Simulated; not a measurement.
# What PBE and HSE06 cost for Ti2C

The system is a crystal of composition Ti2C. A relaxation of cell and atoms at the HSE06 level (3 atoms, 6×6×6 k mesh) finished in 1.8 min, on one NVIDIA H100 GPU and 2 threads of an AMD EPYC 7R13 (Zen 3). Every run below took under five minutes.

Starting cell: 3 atoms, space group R-3m, edges of 5.132 Å, angles of 34.9°, 13.19 Å³ per atom. Relaxations of cell and atoms, computed with an electronic-structure code. Settings: no spin polarisation.

| Method | Basis | k mesh | Relaxed volume (Å³/atom) | Gap (eV) | Wall time | Hardware | Notes |
| --- | --- | --- | --- | --- | --- | --- | --- |
| PBE-D4 | PAW, 420 eV | 10×10×10 | 12.98 | none | 16 s | 2 threads, Arm Neoverse V2 | also fields on a grid |
| r²SCAN | PAW, 500 eV | 18×18×18 | 13.18 | none | 4.3 min | 1 thread, Intel Xeon Platinum 8259CL (Cascade Lake) | also fields on a grid |
| HSE06 | PAW, 420 eV | 6×6×6 | 13.03 | none | 1.8 min | 1 × NVIDIA H100 + 2 threads, AMD EPYC 7R13 (Zen 3) |  |
| PBE0 | PAW, 420 eV | 6×6×6 | 12.95 | none | 99 s | 1 × NVIDIA H100 + 2 threads, AMD EPYC 7R13 (Zen 3) |  |

No ratio to PBE-D4 is drawn for r²SCAN, HSE06 or PBE0, since the runs differ in hardware and settings.

The r²SCAN run was launched with `dft run input.yaml --threads 1 --pin off --max-ram 2560MiB --backend cpu --events-out ev --progress --plain --runs-dir out`.

Times are wall-clock times, each measured once on a host shared with other jobs, which makes it rough. Other jobs may have used the GPU too. The times of the program are those of a development build of December 2026. The results hold for the settings shown, and need not be converged.
